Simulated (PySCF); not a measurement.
# How long does CAM-B3LYP take for C3N3Tb?

C3N3Tb has 7 atoms, and is taken here with a charge of +1 and with spin multiplicity 1. A run at the CAM-B3LYP level (114 basis functions) needed 8.9 s in PySCF, on 2 threads of an Arm Neoverse V1, building on an earlier run. Every run below took under ten seconds.

Neighbour distances: Tb–C 2.17 Å, C–N 1.17 Å. Single points with forces, computed with PySCF 2.14.0. Settings: Tb lcecp-2-SVP with ECP53, C def2-SVP, N def2-SVP (114 functions); density fitting; 7 f electrons in the core, outside the multiplicity; started from an earlier run. Hardware for each run: 2 threads of an Arm Neoverse V1.
- HF: 3.9 s; energy −319.22623 hartree, HOMO–LUMO gap 10.74 eV
- CAM-B3LYP: 8.9 s; energy −321.14287 hartree, HOMO–LUMO gap 7.26 eV

No cost ratio is given, because of a start from an earlier run.

The CAM-B3LYP run was launched with `OMP_NUM_THREADS=2 python run.py`.

Times are wall-clock times, each measured once on a shared host, where other jobs can slow it. The results hold for the settings shown, and need not be converged.
